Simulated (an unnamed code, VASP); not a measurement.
# The cost of calculations on MoCl6

The system is a crystal of composition MoCl6. A run at the HSE06 level (7 atoms, 6×6×4 k mesh) took 2.8 min in the unnamed code, on 4 threads of an Intel Xeon Platinum 8375C (Ice Lake).

Cell: 7 atoms, space group P-31m, edges of 5.996, 5.996 and 5.512 Å, angles of 90°, 90° and 120°, 24.51 Å³ per atom. Single points with forces, stress and bands on a path, computed with the unnamed code. Settings: no spin polarisation. Each one ran with 4 threads of an Intel Xeon Platinum 8375C (Ice Lake).

| Method | Basis | k mesh | Gap (eV) | Pressure (GPa) | Largest force (eV/Å) | Wall time | Notes |
| --- | --- | --- | --- | --- | --- | --- | --- |
| PBE | PAW, 420 eV | 6×6×6 | 0.94 | 2.3 | 0.083 | 4.6 s |  |
| r²SCAN | PAW, 500 eV | 6×6×6 | 1.10 | 0.8 | 0.030 | 6.1 s |  |
| HSE06 | PAW, 420 eV | 6×6×4 | 1.77 | 0.0 | 0.459 | 2.8 min | also fields on a grid |
| PBE0 | PAW, 420 eV | 6×6×4 | 2.46 | −0.1 | 0.473 | 2.7 min | also fields on a grid |

No ratio to PBE is drawn for r²SCAN, HSE06 or PBE0, since the runs differ in settings.

Starting cell: 7 atoms, space group P-31m, edges of 6.173, 6.173 and 5.666 Å, angles of 90°, 90° and 120°, 26.72 Å³ per atom. Relaxations of cell and atoms, computed with VASP 6.6.1. Settings: no spin polarisation.

| Method | Basis | k mesh | Relaxed volume (Å³/atom) | Gap (eV) |
| --- | --- | --- | --- | --- |
| PBEsol | PAW (Cl, Mo_sv), 500 eV | 6×6×4 | 25.28 | 0.96 |
| r²SCAN | PAW (Cl, Mo_sv), 550 eV | 4×4×4 | 26.75 | 1.26 |

The HSE06 run was launched with `dft run input.yaml --threads 4 --pin off --max-ram 5529MiB --backend cpu --events-out ev --progress --plain --runs-dir out`.

Each time is the wall time of a single run on a shared host, where other jobs can slow it. The times of the unnamed code are those of a development build of December 2026. Gaps are read on the k mesh, which can miss the band edges. Results belong to these settings; their convergence is not shown here.
